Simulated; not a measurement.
# B17N17 at 3 levels of theory: results, times and hardware

The system is a supercell of composition B17N17 with a charge of −1 per cell. A run at the HSE06 level (34 atoms, 1×1×1 shifted k mesh) finished in 45 s, on one NVIDIA H100 GPU and 2 threads of an AMD EPYC 7R13 (Zen 3), building on an earlier run. Every run below took under a minute.

Cell: 34 atoms, edges of 7.465, 7.465 and 6.495 Å, angles of 90°, 90° and 120°, 9.22 Å³ per atom. Single points with forces, computed with an electronic-structure code. Settings: a 1×1×1 shifted k mesh; spin-polarised; total moment held. Each run used one NVIDIA H100 GPU and 2 threads of an AMD EPYC 7R13 (Zen 3).

| Method | Basis | Gap (eV) | Largest force (eV/Å) | Net moment (μB) | Wall time | Notes |
| --- | --- | --- | --- | --- | --- | --- |
| PBE | PAW (an earlier set), 550 eV | 1.19 | 0.020 | 1.00 | 1.9 s |  |
| r²SCAN | PAW (an earlier set), 500 eV | 1.86 | 0.212 | 1.00 | 2.2 s |  |
| HSE06 | PAW (an earlier set), 420 eV | 2.85 | 0.249 | 1.00 | 45 s | started from an earlier run; also populations, field gradients and analysis of states |

No ratio to PBE is drawn for r²SCAN or HSE06, since the runs differ in settings. At one k point in this cell, the results of HSE06 may be off.

Times are wall-clock times, each measured once on a host shared with other jobs, which makes it rough. Other jobs may have used the GPU too. The program was a development build of December 2026, and later builds may differ in speed. With spin, its times can include a search for a lower state. Gaps lie between the cell's highest filled and lowest empty level on the k mesh. The 1×1×1 mesh is coarse, and a denser one would cost more. Results belong to these settings; their convergence is not shown here.
